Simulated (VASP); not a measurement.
# The cost of calculations on Ba2In2SbH3

The system is a crystal of composition Ba2In2SbH3. A run at the r²SCAN level (8 atoms, 12×12×4 k mesh) took 24 min in VASP, with 1 MPI rank on an AMD EPYC (Zen 5).

Cell: 8 atoms, space group P3m1, edges of 4.508, 4.508 and 11.769 Å, angles of 90°, 90° and 120°, 25.89 Å³ per atom. Single points with forces and stress, computed with VASP 6.6.1. Settings: a 12×12×4 k mesh; no spin polarisation.
- PBE (plane waves to 500 eV with PAW (Ba_sv, H, In_d, Sb); also fields on a grid): 6.4 min with 1 MPI rank on an Intel Xeon (Emerald Rapids); no gap, pressure 0.2 GPa, largest force 0.037 eV/Å
- r²SCAN (plane waves to 550 eV with PAW (Ba_sv, H, In_d, Sb)): 24 min with 1 MPI rank on an AMD EPYC (Zen 5); no gap, pressure −0.2 GPa, largest force 0.180 eV/Å

No cost ratio is given, since the runs differ in hardware and settings. The time of r²SCAN includes a first step with PBE, which took 6.6 min.

Each step of the r²SCAN run was launched with `mpirun -np 1 vasp_std > vasp.out`.

Each time is the wall time of a single run on a host shared with other jobs, which makes it rough. Results belong to these settings; their convergence is not shown here.
